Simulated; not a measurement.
# How long does CCSD(T) take for CH4N?

CH4N (SMILES [CH][NH3+]) has 6 atoms, and is taken here with a charge of +1 and with spin multiplicity 1. A run at the CCSD(T)/def2-TZVPP level (118 basis functions) finished in 18 s, on 1 thread of an AMD EPYC (Zen 3). Every run below took under a minute.

Neighbour distances: C–N 1.41 Å, N–H 1.04 Å, C–H 1.10 Å. Single points, computed with an electronic-structure code. Each one ran with 1 thread of an AMD EPYC (Zen 3).
- r²SCAN-D4 (def2-SVP, 48 functions; no search from other starts): 1.7 s; energy −94.67878 hartree
- HF (STO-3G, 14 functions): 0.36 s; energy −93.09615 hartree

No ratio is drawn from the two times, since the runs differ in settings.

Another geometry was used too. Neighbour distances: C–N 1.49 Å, N–H 1.04 to 1.05 Å, C–H 1.12 Å. Single point, computed with an electronic-structure code. Settings: def2-TZVPP (118 functions). CCSD(T) (2 frozen orbitals) took 18 s on 1 thread of an AMD EPYC (Zen 3). Result: energy −94.67234 hartree, correlation energy −0.38646 hartree.

The CCSD(T)/def2-TZVPP run was launched with `dft run input.yaml --threads 1 --pin off --max-ram 2610MiB --events-out events.jsonl --progress --plain --runs-dir runs`.

Times are wall-clock times, each measured once on a host shared with other jobs, which makes it rough. The times of the program are those of a development build of December 2026. Unless noted, its times include a search for a lower state from other starts. Results belong to these settings; their convergence is not shown here.
